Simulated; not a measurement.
# How long does CCSD(T) take for AlH4SeO?

AlH4SeO has 7 atoms, and is taken here with a charge of +1 and with spin multiplicity 1. A run at the CCSD(T)/def2-TZVPP level (177 basis functions) took 45 s, on 2 threads of an Arm Neoverse V2. Every run below took under a minute.

Neighbour distances include: Al–Se 2.42 Å, Se–O 1.83 Å, Al–O 1.72 Å, Se–H 1.48 Å. No bond of normal length joins AlH2SeO and H2, which come within 2.08 Å. Single points, run with an electronic-structure code. Settings: def2-TZVPP (177 functions). Hardware for each run: 2 threads of an Arm Neoverse V2.

| Method | Energy (hartree) | Correlation energy (hartree) | HOMO–LUMO gap (eV) | Wall time | Notes |
| --- | --- | --- | --- | --- | --- |
| PBE-D4 | −2720.78326 | – | – | 1.9 s |  |
| r²SCAN-D4 | −2721.28297 | – | – | 3.8 s |  |
| B3LYP-D4 | −2721.42552 | – | – | 2.6 s |  |
| PBE0-D4 | −2720.87614 | – | 5.72 | 2.6 s |  |
| ωB97M-V | −2721.17232 | – | – | 9.0 s |  |
| CCSD(T) | −2719.35852 | −0.65115 | – | 45 s | 15 frozen orbitals |

At the same numerical settings on the same kind of machine, r²SCAN-D4 took about 2.0 times as long as PBE-D4, ωB97M-V about 4.8 times and CCSD(T) about 24 times.

The CCSD(T) run was launched with `dft run in.yaml --threads 2 --pin off --events-out ev --progress --plain --max-ram 4352MiB`.

Times are wall-clock times, each measured once on a shared host, where other jobs can slow it. The program was a development build of December 2026, and later builds may differ in speed. Unless noted, its times include a search for a lower state from other starts. The results hold for the settings shown, and need not be converged.
